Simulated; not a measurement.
# C2H8GaNSi: results and run times by method

C2H8GaNSi has 13 atoms, and is taken here as neutral and with spin multiplicity 1. A run at the CCSD(T)/def2-SVP level (132 basis functions) took 13 s, on 4 threads of an Arm Neoverse V2. Every run below took under a minute.

Neighbour distances include: Ga–N 2.11 Å, Ga–C 2.00 Å, Si–C 1.87 to 1.88 Å, C–N 1.28 Å. Single points, computed with an electronic-structure code. Each run used 4 threads of an Arm Neoverse V2.

| Method | Basis | Energy (hartree) | Correlation energy (hartree) | HOMO–LUMO gap (eV) | Dipole (D) | Wall time | Notes |
| --- | --- | --- | --- | --- | --- | --- | --- |
| LDA | def2-TZVPP (295 functions) | −2344.73685 | – | 2.95 | – | 1.6 s |  |
| BLYP-D4 | def2-TZVPP (295 functions) | −2350.17172 | – | 3.11 | – | 2.6 s |  |
| B97M-V | def2-TZVPP (295 functions) | −2349.70146 | – | 3.62 | – | 12 s |  |
| r²SCAN-D4 | def2-TZVPP (295 functions) | −2350.03111 | – | 3.43 | 2.55 | 6.5 s | also forces |
| HSE06-D4 | def2-TZVPP (295 functions) | −2349.59757 | – | 4.51 | – | 4.7 s |  |
| PBE0-D4 | def2-TZVPP (295 functions) | −2349.61335 | – | 5.29 | – | 4.1 s |  |
| r²SCAN0-D4 | def2-TZVPP (295 functions) | −2349.98436 | – | 5.52 | – | 6.5 s |  |
| PBE-QIDH | def2-TZVPP (295 functions) | −2349.16202 | – | – | – | 8.5 s | 17 frozen orbitals |
| MP2 | def2-TZVPP (295 functions) | −2347.94458 | −0.89699 | – | – | 5.5 s | 17 frozen orbitals |
| RPA@PBE | def2-TZVPP (295 functions) | −2348.47038 | −1.50351 | – | – | 6.5 s | 17 frozen orbitals |
| CCSD(T) | def2-SVP (132 functions) | −2347.37536 | −0.83268 | – | – | 13 s | 17 frozen orbitals |

With matching settings and hardware, PBE-QIDH/def2-TZVPP took about 5.2 times as long as LDA/def2-TZVPP, MP2/def2-TZVPP about 3.3 times and RPA@PBE/def2-TZVPP about 3.9 times. No ratio to LDA/def2-TZVPP is drawn for r²SCAN-D4/def2-TZVPP or CCSD(T)/def2-SVP, since the runs differ in settings.

The CCSD(T)/def2-SVP run was launched with `dft run in.yaml --threads 4 --pin off --events-out ev --progress --plain --max-ram 10444MiB`.

Times are wall-clock times, each measured once on a shared host, where other jobs can slow it. The times of the program are those of a development build of December 2026. Unless noted, its times include a search for a lower state from other starts. The results hold for the settings shown, and need not be converged.
